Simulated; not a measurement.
# What HF and r²SCAN cost for C4H5BOS

C4H5BOS (SMILES OC1=C(S)BC=C1) has 12 atoms, and is taken here as neutral and with spin multiplicity 1. A run at the r²SCAN-D4/def2-SVP level (127 basis functions) needed 9.7 s, on 2 threads of an Intel Xeon at 2.5 GHz (Skylake/Cascade Lake). Every run below took under ten seconds.

Neighbour distances include: C–S 1.77 Å, C–O 1.35 Å, C–C 1.33 to 1.49 Å, B–C 1.54 to 1.58 Å. Single points, computed with an electronic-structure code. Each one ran with 2 threads of an Intel Xeon at 2.5 GHz (Skylake/Cascade Lake).

| Method | Basis | Energy (hartree) | HOMO–LUMO gap (eV) | Wall time | Notes |
| --- | --- | --- | --- | --- | --- |
| r²SCAN-D4 | def2-SVP (127 functions) | −653.15208 | 0.99 | 9.7 s | no search from other starts |
| HF | STO-3G (44 functions) | −643.84244 | – | 2.8 s |  |

No ratio is drawn from the two times, since the runs differ in settings. A busy host probably lengthened the run of HF/STO-3G.

The r²SCAN-D4/def2-SVP run was launched with `dft run input.yaml --threads 2 --pin off --max-ram 5220MiB --events-out events.jsonl --progress --plain --runs-dir runs`.

Times are wall-clock times, each measured once on a host shared with other jobs, which makes it rough. The times of the program are those of a development build of December 2026. Unless noted, its times include a search for a lower state from other starts. Results belong to these settings; their convergence is not shown here.
